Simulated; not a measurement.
# C4H8B2F2 at 3 levels of theory: results, times and hardware

C4H8B2F2 (SMILES BC(=CC)CB(F)F) has 16 atoms, and is taken here as neutral and with spin multiplicity 1. A run at the CCSD(T)/def2-SVP level (152 basis functions) finished in 53 s, on 4 threads of an Arm Neoverse V1. Every run below took under a minute.

Neighbour distances include: B–F 1.32 to 1.33 Å, C–C 1.36 to 1.52 Å, B–C 1.54 to 1.57 Å, C–H 1.10 to 1.11 Å. Single points, computed with an electronic-structure code. Each run used 4 threads of an Arm Neoverse V1.

| Method | Basis | Energy (hartree) | Correlation energy (hartree) | Wall time | Notes |
| --- | --- | --- | --- | --- | --- |
| MP2 | def2-TZVPP (360 functions) | −405.99871 | −1.35154 | 12 s | 8 frozen orbitals |
| CCSD(T) | def2-SVP (152 functions) | −405.34615 | −1.17257 | 53 s | 8 frozen orbitals |

No cost ratio is given, since the runs differ in settings.

Another geometry was used too. Neighbour distances include: B–F 1.32 Å, C–C 1.34 to 1.52 Å, B–C 1.54 to 1.58 Å, C–H 1.08 to 1.10 Å. Single point, computed with an electronic-structure code. Settings: def2-SVP (152 functions); no search from other starts. r²SCAN-D4 took 2.2 s on 4 threads of an Arm Neoverse V1. Result: energy −406.19399 hartree.

The CCSD(T)/def2-SVP run was launched with `dft run input.yaml --threads 4 --pin off --max-ram 7830MiB --events-out events.jsonl --progress --plain --runs-dir runs`.

Each time is the wall time of a single run on a host shared with other jobs, which makes it rough. The program was a development build of December 2026, and later builds may differ in speed. Unless noted, its times include a search for a lower state from other starts. Results belong to these settings; their convergence is not shown here.
